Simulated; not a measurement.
# CH6B2N at 2 levels of theory: results, times and hardware

CH6B2N (SMILES B[N+](B)=C) has 10 atoms, and is taken here with a charge of +1 and with spin multiplicity 1. A run at the r²SCAN-D4/def2-SVP level (86 basis functions) took 0.64 s, on 2 threads of an Intel Xeon 6975P-C (Granite Rapids). Every run below took under ten seconds.

Neighbour distances: C–N 1.28 Å, B–N 1.45 to 1.49 Å, C–H 1.08 Å, B–H 1.16 to 1.17 Å. Single points, run with an electronic-structure code. Each run used 2 threads of an Intel Xeon 6975P-C (Granite Rapids).
- r²SCAN-D4 (def2-SVP, 86 functions; no search from other starts): 0.64 s; energy −145.64832 hartree, HOMO–LUMO gap 4.37 eV
- HF (STO-3G, 26 functions): 0.08 s; energy −143.17790 hartree

No ratio is drawn from the two times, since the runs differ in settings.

The r²SCAN-D4/def2-SVP run was launched with `dft run input.yaml --threads 2 --pin off --max-ram 4350MiB --events-out events.jsonl --progress --plain --runs-dir runs`.

Times are wall-clock times, each measured once on a host shared with other jobs, which makes it rough. The times of the program are those of a development build of December 2026. Unless noted, its times include a search for a lower state from other starts. Results belong to these settings; their convergence is not shown here.
